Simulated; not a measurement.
# The cost of calculations on C24H8N16Ni

C24H8N16Ni has 49 atoms, and is taken here as neutral and with spin multiplicity 3, which need not be its ground state. A run at the MP2/def2-SVP level (631 basis functions) finished in 28 s, on one NVIDIA H100 GPU and 4 threads of an AMD EPYC 7R13 (Zen 3), building on an earlier run. Every run below took under a minute.

Neighbour distances: Ni–N 1.91 Å, C–N 1.31 to 1.41 Å, C–C 1.40 to 1.47 Å, C–H 1.10 Å. Single points, run with an electronic-structure code. Settings: unrestricted; no search from other starts; started from an earlier run. Each one ran with one NVIDIA H100 GPU and 4 threads of an AMD EPYC 7R13 (Zen 3).

| Method | Basis | Energy (hartree) | Correlation energy (hartree) | Wall time | Notes |
| --- | --- | --- | --- | --- | --- |
| LDA | def2-TZVP (1333 functions) | −3286.74998 | – | 35 s | density fitting |
| PBE-D4 | def2-TZVP (1333 functions) | −3302.29052 | – | 39 s | density fitting |
| B97M-V | def2-TZVP (1333 functions) | −3304.10955 | – | 58 s | density fitting |
| r²SCAN-D4 | def2-TZVP (1333 functions) | −3303.55817 | – | 50 s | density fitting |
| HF | 6-31G (403 functions) | −3290.52947 | – | 19 s | density fitting |
| B3LYP-D4 | 6-31G (403 functions) | −3303.11633 | – | 39 s | density fitting |
| PBE0-D4 | def2-TZVP (1333 functions) | −3302.25472 | – | 52 s | density fitting |
| MP2 | def2-SVP (631 functions) | −3295.62752 | −5.58993 | 28 s | 45 frozen orbitals |

No ratio to PBE-D4/def2-TZVP is drawn for the higher levels, because of different settings or a start from an earlier run. ⟨S²⟩ of the unrestricted determinant reaches 5.83, against 2.00 for a pure spin state.

The MP2/def2-SVP run was launched with `dft run in.yaml --threads 4 --pin off --events-out ev --progress --plain --max-ram 66560MiB --backend cuda --devices 0, --max-vram 37GiB`.

Each time is the wall time of a single run on a host shared with other jobs, which makes it rough. Other jobs may have used the GPU too. The program was a development build of December 2026, and later builds may differ in speed. Results belong to these settings; their convergence is not shown here.
